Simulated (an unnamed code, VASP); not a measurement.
Mg2SiSe4: results and run times by method

The system is a crystal of composition Mg2SiSe4. A relaxation of cell and atoms at the r²SCAN+rVV10 level (7 atoms, 6×6×6 k mesh) finished in 54 s in the unnamed code, on 4 threads of an Arm Neoverse V2.

Starting cell: 7 atoms, space group I4/mmm, edges of 7.458 Å, angles of 142.1°, 142.1° and 54.7°, 22.24 Å³ per atom. Relaxation of cell and atoms, run with the unnamed code. Settings: plane waves to 500 eV with PAW; a 6×6×6 k mesh; no spin polarisation. r²SCAN+rVV10 took 54 s on 4 threads of an Arm Neoverse V2. Result: relaxed volume 22.46 Å³/atom, no gap.

The cell is the same as at the start above. Single point with forces and stress, run with VASP 6.6.1. Settings: plane waves to 600 eV with PAW (Mg, Se, Si); a 6×6×6 k mesh; no spin polarisation; PBEsol with 1 MPI rank on an AMD EPYC (Zen 5). Result: no gap, pressure 0.0 GPa, largest force 0.019 eV/Å.

The r²SCAN+rVV10 run was launched with:
    dft run input.yaml --threads 4 --pin off --max-ram 4608MiB --backend cpu --events-out ev --progress --plain --runs-dir out

Times are wall-clock times, each measured once on a host shared with other jobs, which makes it rough. The unnamed code was a development build of December 2026, and later builds may differ in speed. The results hold for the settings shown, and need not be converged.
